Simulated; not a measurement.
C2H3Cl2In at 3 levels of theory: results, times and hardware

C2H3Cl2In has 8 atoms, and is taken here as neutral and with spin multiplicity 3, which need not be its ground state. A run at the PBE0-D4/def2-TZVP level (204 basis functions) needed 9.5 s, on 2 threads of an AMD EPYC 7R13 (Zen 3). Every run below took under a minute.

Neighbour distances: In–Cl 2.34 to 2.35 Å, In–C 2.13 Å, C–C 1.34 Å, C–H 1.10 Å. Single points, computed with an electronic-structure code. Settings: def2-TZVP (204 functions); unrestricted; no search from other starts; core potential. Each run used 2 threads of an AMD EPYC 7R13 (Zen 3).

Method     Energy (hartree)  Wall time  Notes
PBE-D4     −1188.05923       5.5 s      started from an earlier run
r²SCAN-D4  −1188.50833       11 s       started from an earlier run
PBE0-D4    −1188.14451       9.5 s

No ratio to PBE-D4 is drawn for r²SCAN-D4 or PBE0-D4, because of different settings or a start from an earlier run.

The PBE0-D4 run was launched with:
    dft run in.yaml --threads 2 --pin off --events-out ev --progress --plain --max-ram 20480MiB --backend cpu

Each time is the wall time of a single run on a host shared with other jobs, which makes it rough. The program was a development build of December 2026, and later builds may differ in speed. The results hold for the settings shown, and need not be converged.
